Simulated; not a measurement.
# C5Si4 at 9 levels of theory: results, times and hardware

C5Si4 has 9 atoms, and is taken here as neutral and with spin multiplicity 1. A run at the CCSD(T)/def2-SVP level (142 basis functions) took 21 s, on 4 threads of an Intel Xeon Platinum 8488C (Sapphire Rapids), building on an earlier run. Every run below took under a minute.

Neighbour distances: Si–Si 2.64 to 2.65 Å, Si–C 1.81 to 2.29 Å, C–C 1.42 to 1.44 Å. Single points, computed with an electronic-structure code. Settings: no search from other starts; started from an earlier run. Hardware for each run: 4 threads of an Intel Xeon Platinum 8488C (Sapphire Rapids).

| Method | Basis | Energy (hartree) | Correlation energy (hartree) | HOMO–LUMO gap (eV) | Dipole (D) | Wall time | Notes |
| --- | --- | --- | --- | --- | --- | --- | --- |
| PBE-D4 | def2-TZVP (303 functions) | −1347.55405 | – | 0.67 | – | 3.3 s |  |
| r²SCAN-D4 | def2-TZVP (303 functions) | −1348.12183 | – | 0.83 | 0.97 | 8.0 s | also forces |
| HF | def2-TZVP (303 functions) | −1344.85631 | – | 6.83 | – | 6.5 s |  |
| HSE06-D4 | def2-TZVP (303 functions) | −1347.60830 | – | 1.47 | – | 8.5 s |  |
| PBE0-D4 | def2-TZVP (303 functions) | −1347.64283 | – | 2.20 | – | 6.5 s |  |
| ωB97X-V | def2-TZVP (303 functions) | −1348.06546 | – | 6.02 | – | 19 s |  |
| MP2 | def2-TZVP (303 functions) | −1346.01980 | −1.16347 | – | – | 13 s | 25 frozen orbitals |
| RPA@PBE | def2-TZVP (303 functions) | −1346.60033 | −1.84363 | – | – | 13 s | 25 frozen orbitals |
| CCSD(T) | def2-SVP (142 functions) | −1345.30595 | −1.05693 | – | – | 21 s | 25 frozen orbitals |

No ratio to PBE-D4/def2-TZVP is drawn for the higher levels, because of different settings or a start from an earlier run.

The CCSD(T)/def2-SVP run was launched with `dft run in.yaml --threads 4 --pin off --events-out ev --progress --plain --max-ram 4787MiB`.

Each time is the wall time of a single run on a shared host, where other jobs can slow it. The program was a development build of December 2026, and later builds may differ in speed. Results belong to these settings; their convergence is not shown here.
